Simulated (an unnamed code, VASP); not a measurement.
# KBS2O8: results and run times by method

The system is a periodic cell of composition KBS2O8. A run at the r²SCAN level (48 atoms, 3×3×3 k mesh) took 5.8 min in the unnamed code, on 1 thread of an Intel Xeon at 2.5 GHz (Skylake/Cascade Lake).

Cell: 48 atoms, space group P4/ncc, edges of 9.226, 9.226 and 7.543 Å, angles of 90°, 13.38 Å³ per atom. Single points with forces, stress, populations and field gradients, run with the unnamed code. Settings: a 3×3×3 k mesh; no spin polarisation. Each one ran with 1 thread of an Intel Xeon at 2.5 GHz (Skylake/Cascade Lake).
- PBE (plane waves to 420 eV with PAW): 2.8 min; gap 6.30 eV, pressure 1.1 GPa, largest force 0.268 eV/Å
- r²SCAN (plane waves to 500 eV with PAW; also fields on a grid): 5.8 min; gap 6.98 eV, pressure −3.9 GPa, largest force 0.547 eV/Å

No cost ratio is given, since the runs differ in settings.

The cell is the same as above. Single point with forces, stress and field gradients, computed with VASP 6.6.1. Settings: plane waves to 580 eV with PAW (B, K_sv, O, S); a 3×3×3 k mesh; no spin polarisation. r²SCAN result: gap 6.94 eV, pressure −4.9 GPa, largest force 0.842 eV/Å.

The forces show that the atoms are well away from equilibrium.

The r²SCAN (unnamed code) run was launched with `dft run input.yaml --threads 1 --pin off --max-ram 3072MiB --backend cpu --events-out ev --progress --plain --runs-dir out`.

Each time is the wall time of a single run on a shared host, where other jobs can slow it. The times of the unnamed code are those of a development build of December 2026. Gaps are read on the k mesh, which can miss the band edges. The results hold for the settings shown, and need not be converged.
